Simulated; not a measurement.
# What HF and r²SCAN cost for C2H5AlLi

C2H5AlLi has 9 atoms, and is taken here as neutral and with spin multiplicity 2. A run at the r²SCAN-D4/def2-SVP level (80 basis functions) took 2.6 s, on 2 threads of an Intel Xeon at 2.7 GHz. Every run below took under ten seconds.

Neighbour distances include: Al–C 1.92 Å, Li–Al 2.94 Å, C–C 1.40 Å, Li–C 2.13 Å. Single points, computed with an electronic-structure code. Settings: unrestricted. Hardware for each run: 2 threads of an Intel Xeon at 2.7 GHz.
- r²SCAN-D4 (def2-SVP, 80 functions; no search from other starts): 2.6 s; energy −328.87437 hartree
- HF (STO-3G, 29 functions): 0.43 s; energy −324.00100 hartree

No cost ratio is given, since the runs differ in settings. ⟨S²⟩ of the unrestricted determinant reaches 1.10, against 0.75 for a pure spin state.

The r²SCAN-D4/def2-SVP run was launched with `dft run input.yaml --threads 2 --pin off --max-ram 4350MiB --events-out events.jsonl --progress --plain --runs-dir runs`.

Times are wall-clock times, each measured once on a shared host, where other jobs can slow it. The program was a development build of December 2026, and later builds may differ in speed. Unless noted, its times include a search for a lower state from other starts. Results belong to these settings; their convergence is not shown here.
